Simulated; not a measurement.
What HF and r²SCAN cost for CH7AlN

CH7AlN has 10 atoms, and is taken here with a charge of +1 and with spin multiplicity 1. A run at the r²SCAN-D4/def2-SVP level (81 basis functions) took 1.4 s, on 1 thread of an AMD EPYC 7R43 (Zen 3).

Neighbour distances: Al–C 2.14 Å, C–N 1.15 Å, Al–H 1.53 Å, N–H 1.01 Å. No bond of normal length joins its 5 pieces, which come within 0.85 Å. Single points, run with an electronic-structure code. Each one ran with 1 thread of an AMD EPYC 7R43 (Zen 3).

Method     Basis                    Energy (hartree)  HOMO–LUMO gap (eV)  Wall time  Notes
r²SCAN-D4  def2-SVP (81 functions)  −338.85268        4.35                1.4 s      no search from other starts
HF         STO-3G (26 functions)    −333.88419        –                   0.14 s

No cost ratio is given, since the runs differ in settings.

The r²SCAN-D4/def2-SVP run was launched with:
    dft run input.yaml --threads 1 --pin off --max-ram 2610MiB --events-out events.jsonl --progress --plain --runs-dir runs

Each time is the wall time of a single run on a host shared with other jobs, which makes it rough. The program was a development build of December 2026, and later builds may differ in speed. Unless noted, its times include a search for a lower state from other starts. Results belong to these settings; their convergence is not shown here.
